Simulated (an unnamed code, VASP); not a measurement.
# C60N3H at 3 levels of theory: results, times and hardware

The system is a supercell of composition C60N3H. A relaxation of the atoms at the HSE06 level (64 atoms, 1×1×1 k mesh) needed 27 s in the unnamed code, on 8 threads of an Intel Xeon 6975P-C (Granite Rapids).

Starting cell: 64 atoms, edges of 7.140 Å, angles of 90°, 5.69 Å³ per atom. Relaxations of the atoms, computed with the unnamed code. Settings: no spin polarisation.
- PBE (plane waves to 420 eV with PAW; 2×2×2 shifted mesh): 32 s on 8 threads of an Intel Xeon Platinum 8259CL (Cascade Lake); gap 4.78 eV
- r²SCAN (plane waves to 500 eV with PAW; 2×2×2 shifted mesh): 36 s on 8 threads of an Arm Neoverse V2; gap 5.15 eV
- HSE06 (plane waves to 420 eV with PAW; 1×1×1 mesh): 27 s on 8 threads of an Intel Xeon 6975P-C (Granite Rapids); gap 5.16 eV

No ratio to PBE is drawn for r²SCAN or HSE06, since the runs differ in hardware and settings.

The cell is the same as at the start above. Single point with forces and stress, computed with VASP 6.6.1. Settings: plane waves to 520 eV with PAW (C, H, N); a 1×1×1 k mesh; no spin polarisation; HSE06 (PRECFOCK = Fast) on one NVIDIA H100 GPU and 1 MPI rank on an AMD EPYC 7R13 (Zen 3). Result: gap 5.01 eV, pressure −8.5 GPa, largest force 4.022 eV/Å.

The forces show that the atoms are well away from equilibrium.

The HSE06 (unnamed code) run was launched with `dft run input.yaml --threads 8 --pin off --max-ram 16384MiB --backend cpu --events-out ev --progress --plain --runs-dir out`.

Times are wall-clock times, each measured once on a shared host, where other jobs can slow it. The times of the unnamed code are those of a development build of December 2026. Gaps lie between the cell's highest filled and lowest empty level on the k mesh. The 1×1×1 mesh is coarse, and a denser one would cost more. The results hold for the settings shown, and need not be converged.
